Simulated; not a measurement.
# C6H16O4Ti at 11 levels of theory: results, times and hardware

C6H16O4Ti (SMILES CC(C)[O][Ti]([OH])([OH])[O]C(C)C) has 27 atoms, and is taken here as neutral and with spin multiplicity 1. A run at the CCSD(T)/def2-TZVPP level (598 basis functions) took 1.7 min, on one NVIDIA H100 GPU and 10 threads of an AMD EPYC 7R13 (Zen 3). Every run below took under five minutes.

Neighbour distances include: Ti–O 1.78 to 1.82 Å, C–O 1.40 to 1.41 Å, C–C 1.52 Å, O–H 0.96 Å. Single points, computed with an electronic-structure code. Hardware for each run: one NVIDIA H100 GPU and 10 threads of an AMD EPYC 7R13 (Zen 3).

| Method | Basis | Energy (hartree) | Correlation energy (hartree) | HOMO–LUMO gap (eV) | Dipole (D) | Wall time | Notes |
| --- | --- | --- | --- | --- | --- | --- | --- |
| LDA | def2-TZVPP (598 functions) | −1382.69468 | – | 4.35 | – | 2.4 s |  |
| revPBE-D4 | def2-TZVPP (598 functions) | −1388.90058 | – | 4.41 | – | 2.3 s |  |
| B97M-V | def2-TZVPP (598 functions) | −1388.80730 | – | 4.93 | – | 3.4 s |  |
| r²SCAN-D4 | def2-TZVPP (598 functions) | −1388.79540 | – | 4.83 | 2.33 | 3.2 s | also forces |
| HSE06-D4 | def2-TZVPP (598 functions) | −1388.25788 | – | 6.12 | – | 2.8 s |  |
| LC-ωPBE | def2-TZVPP (598 functions) | −1388.58793 | – | 11.90 | – | 2.8 s |  |
| PBE0-D4 | def2-TZVPP (598 functions) | −1388.29590 | – | 6.91 | – | 2.3 s |  |
| PBE-QIDH | def2-TZVPP (598 functions) | −1388.09217 | – | – | – | 3.7 s | 15 frozen orbitals |
| MP2 | def2-QZVPP (1143 functions) | −1387.48827 | −2.62876 | – | – | 7.0 s | 15 frozen orbitals |
| RPA@PBE | def2-TZVPP (598 functions) | −1388.53651 | −3.90159 | – | – | 5.5 s | 15 frozen orbitals |
| CCSD(T) | def2-TZVPP (598 functions) | −1387.44262 | −2.62309 | – | – | 1.7 min | 15 frozen orbitals |

No ratio to LDA/def2-TZVPP is drawn for the higher levels, because of different settings or a GPU on a shared host.

The CCSD(T)/def2-TZVPP run was launched with `dft run in.yaml --threads 10 --pin off --events-out ev --progress --plain --max-ram 110592MiB --backend cuda --devices 0, --max-vram 75GiB`.

Times are wall-clock times, each measured once on a shared host, where other jobs can slow it. The program was a development build of December 2026, and later builds may differ in speed. Unless noted, its times include a search for a lower state from other starts. The results hold for the settings shown, and need not be converged.
